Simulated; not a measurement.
# C4H4N2O3: results and run times by method

C4H4N2O3 (SMILES Cc1nc(OC=O)no1) has 13 atoms, and is taken here as neutral and with spin multiplicity 1. A run at the CCSD(T)/def2-SVP level (146 basis functions) took 50 s, on 4 threads of an Arm Neoverse V1. Every run below took under a minute.

Neighbour distances include: N–O 1.39 Å, C–O 1.19 to 1.37 Å, C–N 1.30 to 1.36 Å, C–C 1.48 Å. Single points, computed with an electronic-structure code. Each one ran with 4 threads of an Arm Neoverse V1.

| Method | Basis | Energy (hartree) | Correlation energy (hartree) | Wall time | Notes |
| --- | --- | --- | --- | --- | --- |
| MP2 | def2-TZVPP (335 functions) | −489.14588 | −1.70913 | 9.9 s | 9 frozen orbitals |
| CCSD(T) | def2-SVP (146 functions) | −488.32336 | −1.46496 | 50 s | 9 frozen orbitals |

No ratio is drawn from the two times, since the runs differ in settings.

Another geometry was used too. Neighbour distances include: N–O 1.36 Å, C–O 1.19 to 1.35 Å, C–N 1.30 to 1.36 Å, C–C 1.47 Å. Single point, run with an electronic-structure code. Settings: def2-SVP (146 functions); no search from other starts. r²SCAN-D4 took 2.0 s on 4 threads of an Arm Neoverse V1. Result: energy −489.34430 hartree.

The CCSD(T)/def2-SVP run was launched with `dft run input.yaml --threads 4 --pin off --max-ram 7830MiB --events-out events.jsonl --progress --plain --runs-dir runs`.

Times are wall-clock times, each measured once on a shared host, where other jobs can slow it. The program was a development build of December 2026, and later builds may differ in speed. Unless noted, its times include a search for a lower state from other starts. The results hold for the settings shown, and need not be converged.
